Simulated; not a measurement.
# The cost of calculations on AlH3OCl

AlH3OCl has 6 atoms, and is taken here with a charge of +1 and with spin multiplicity 1. A run at the CCSD(T)/def2-TZVPP level (157 basis functions) took 11 s, on 2 threads of an Arm Neoverse V2.

Neighbour distances: Al–O 2.07 Å, Cl–H 1.29 Å, O–H 0.97 Å. No bond of normal length joins AlH2O and HCl, which come within 2.91 Å. Single points, computed with an electronic-structure code. Settings: def2-TZVPP (157 functions). Each one ran with 2 threads of an Arm Neoverse V2.

| Method | Energy (hartree) | Correlation energy (hartree) | HOMO–LUMO gap (eV) | Wall time | Notes |
| --- | --- | --- | --- | --- | --- |
| PBE-D4 | −779.08209 | – | – | 1.1 s |  |
| r²SCAN-D4 | −779.38042 | – | – | 2.2 s |  |
| B3LYP-D4 | −779.53336 | – | – | 1.5 s |  |
| PBE0-D4 | −779.13872 | – | 5.84 | 1.4 s |  |
| ωB97M-V | −779.42452 | – | – | 4.2 s |  |
| CCSD(T) | −778.43403 | −0.55791 | – | 11 s | 11 frozen orbitals |

At the same numerical settings on the same kind of machine, r²SCAN-D4 took about 2.1 times as long as PBE-D4, ωB97M-V about 4.0 times and CCSD(T) about 10 times.

The CCSD(T) run was launched with `dft run in.yaml --threads 2 --pin off --events-out ev --progress --plain --max-ram 4352MiB`.

Times are wall-clock times, each measured once on a host shared with other jobs, which makes it rough. The times of the program are those of a development build of December 2026. Unless noted, its times include a search for a lower state from other starts. Results belong to these settings; their convergence is not shown here.
